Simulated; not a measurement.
# What PBE and CCSD(T) cost for HBr3

HBr3 (SMILES Br.BrBr) has 4 atoms, and is taken here as neutral and with spin multiplicity 1. A run at the CCSD(T)/def2-TZVPPD level (188 basis functions) took 33 s, on 4 threads of an Arm Neoverse V2.

Neighbour distances: Br–Br 2.28 Å, Br–H 1.43 Å. No bond of normal length joins HBr and Br2, which come within 2.65 Å. Single points, run with an electronic-structure code. Each run used 4 threads of an Arm Neoverse V2.

| Method | Basis | Energy (hartree) | Correlation energy (hartree) | HOMO–LUMO gap (eV) | Wall time | Notes |
| --- | --- | --- | --- | --- | --- | --- |
| BLYP-D4 | def2-TZVPPD (188 functions) | −7723.15060 | – | – | 2.1 s |  |
| PBE-D4 | def2-TZVPPD (188 functions) | −7721.90914 | – | – | 1.9 s |  |
| B97M-V | def2-TZVPPD (188 functions) | −7721.67431 | – | – | 7.5 s |  |
| r²SCAN-D4 | def2-TZVPPD (188 functions) | −7723.01610 | – | – | 3.8 s |  |
| HF | STO-3G (55 functions) | −7634.55627 | – | – | 0.15 s |  |
| B3LYP-D4 | def2-TZVPPD (188 functions) | −7723.15716 | – | – | 3.3 s |  |
| HSE06-D4 | def2-TZVPPD (188 functions) | −7722.18571 | – | – | 3.3 s |  |
| PBE0-D4 | def2-TZVPPD (188 functions) | −7722.17241 | – | 4.56 | 3.2 s |  |
| B2PLYP | def2-TZVPPD (188 functions) | −7721.91402 | – | – | 5.0 s | 27 frozen orbitals |
| MP2 | def2-QZVPPD (327 functions) | −7719.76786 | −1.79711 | – | 13 s | 27 frozen orbitals |
| CCSD(T) | def2-TZVPPD (188 functions) | −7718.71719 | −0.89436 | – | 33 s | 27 frozen orbitals |

At the same numerical settings on the same kind of machine, PBE0-D4/def2-TZVPPD took about 1.7 times as long as PBE-D4/def2-TZVPPD, B2PLYP/def2-TZVPPD about 2.6 times and CCSD(T)/def2-TZVPPD about 17 times. No ratio to PBE-D4/def2-TZVPPD is drawn for MP2/def2-QZVPPD, since the runs differ in settings.

The CCSD(T)/def2-TZVPPD run was launched with `dft run in.yaml --threads 4 --pin off --events-out ev --progress --plain --max-ram 9574MiB`.

Times are wall-clock times, each measured once on a shared host, where other jobs can slow it. The program was a development build of December 2026, and later builds may differ in speed. Unless noted, its times include a search for a lower state from other starts. Results belong to these settings; their convergence is not shown here.
